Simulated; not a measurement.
# What PBE and r²SCAN cost for CaIrSn2

The system is a crystal of composition CaIrSn2. A run at the r²SCAN level (8 atoms, 8×8×6 k mesh) needed 3.0 min, on 2 threads of an Intel Xeon at 2.5 GHz (Skylake/Cascade Lake). Every run below took under five minutes.

Cell: 8 atoms, space group Cmcm, edges of 4.342, 5.839 and 7.600 Å, angles of 90°, 90° and 111.8°, 22.36 Å³ per atom. Single points with forces, stress, Bader charges and fields on a grid, run with an electronic-structure code. Settings: plane waves to 500 eV with PAW; an 8×8×6 k mesh; no spin polarisation. Each one ran with 2 threads of an Intel Xeon at 2.5 GHz (Skylake/Cascade Lake).

| Method | Gap (eV) | Pressure (GPa) | Largest force (eV/Å) | Wall time |
| --- | --- | --- | --- | --- |
| PBE | none | 1.9 | 0.187 | 2.4 min |
| r²SCAN | none | −0.4 | 0.023 | 3.0 min |

No ratio is drawn from the two times, since the runs differ in settings.

The r²SCAN run was launched with `dft run input.yaml --threads 2 --pin off --max-ram 4096MiB --backend cpu --events-out ev --progress --plain --runs-dir out`.

Each time is the wall time of a single run on a shared host, where other jobs can slow it. The times of the program are those of a development build of December 2026. The results hold for the settings shown, and need not be converged.
